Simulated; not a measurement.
# Zn32Se32 at 2 levels of theory: results, times and hardware

The system is a supercell of composition Zn32Se32. A run at the r²SCAN level (64 atoms, 1×1×1 shifted k mesh) took 10 s, on one NVIDIA H100 GPU and 4 threads of an AMD EPYC 7R13 (Zen 3). Every run below took under a minute.

Cell: 64 atoms, edges of 11.267 Å, angles of 90°, 22.35 Å³ per atom. Single point with forces, populations and analysis of states, run with an electronic-structure code. Settings: plane waves to 500 eV with PAW; a 1×1×1 shifted k mesh; no spin polarisation; symmetry off. r²SCAN took 10 s on one NVIDIA H100 GPU and 4 threads of an AMD EPYC 7R13 (Zen 3). Result: gap 1.63 eV, largest force 0.074 eV/Å.

Starting cell: 64 atoms, edges of 11.267 Å, angles of 90°, 22.35 Å³ per atom. Its atoms' positions may differ from those above. Relaxation of the atoms, computed with an electronic-structure code. Further output: populations. Settings: plane waves to 420 eV with PAW; a 1×1×1 shifted k mesh; no spin polarisation; symmetry off. PBEsol took 26 s on one NVIDIA H100 GPU and 4 threads of an AMD EPYC 7R13 (Zen 3). Result: gap 1.36 eV.

The r²SCAN run was launched with `dft run in.yaml --threads 4 --pin off --max-ram 42750MiB --runs-dir r --events-out ev --progress --plain --backend cuda --devices 0, --max-vram 37GiB`.

Each time is the wall time of a single run on a host shared with other jobs, which makes it rough. Other jobs may have used the GPU too. The program was a development build of December 2026, and later builds may differ in speed. Gaps lie between the cell's highest filled and lowest empty level on the k mesh. The results hold for the settings shown, and need not be converged.
